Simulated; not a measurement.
# CH5BBe at 3 levels of theory: results, times and hardware

CH5BBe (SMILES [BeH][CH2]B) has 8 atoms, and is taken here as neutral and with spin multiplicity 1. A run at the CCSD(T)/def2-TZVPP level (151 basis functions) finished in 49 s, on 1 thread of an AMD EPYC (Zen 3). Every run below took under a minute.

Neighbour distances include: B–C 1.53 Å, Be–C 1.69 Å, C–H 1.11 Å, B–H 1.22 Å. Single points, computed with an electronic-structure code. Each run used 1 thread of an AMD EPYC (Zen 3).

| Method | Basis | Energy (hartree) | Correlation energy (hartree) | HOMO–LUMO gap (eV) | Dipole (D) | Wall time | Notes |
| --- | --- | --- | --- | --- | --- | --- | --- |
| PBE0 | def2-TZVPD (141 functions) | −80.58155 | – | 7.20 | 1.21 | 6.9 s | also forces |
| CCSD(T) | def2-TZVPP (151 functions) | −80.51092 | −0.40858 | – | – | 49 s | 2 frozen orbitals |

No cost ratio is given, since the runs differ in settings.

Another geometry was used too. Neighbour distances include: B–C 1.53 Å, Be–C 1.73 Å, C–H 1.09 Å, B–H 1.18 Å. Single point, run with an electronic-structure code. Settings: def2-SVP (62 functions); no search from other starts. r²SCAN-D4 took 2.3 s on 1 thread of an AMD EPYC (Zen 3). Result: energy −80.54774 hartree.

The CCSD(T)/def2-TZVPP run was launched with `dft run input.yaml --threads 1 --pin off --max-ram 2610MiB --events-out events.jsonl --progress --plain --runs-dir runs`.

Each time is the wall time of a single run on a shared host, where other jobs can slow it. The times of the program are those of a development build of December 2026. Unless noted, its times include a search for a lower state from other starts. Results belong to these settings; their convergence is not shown here.
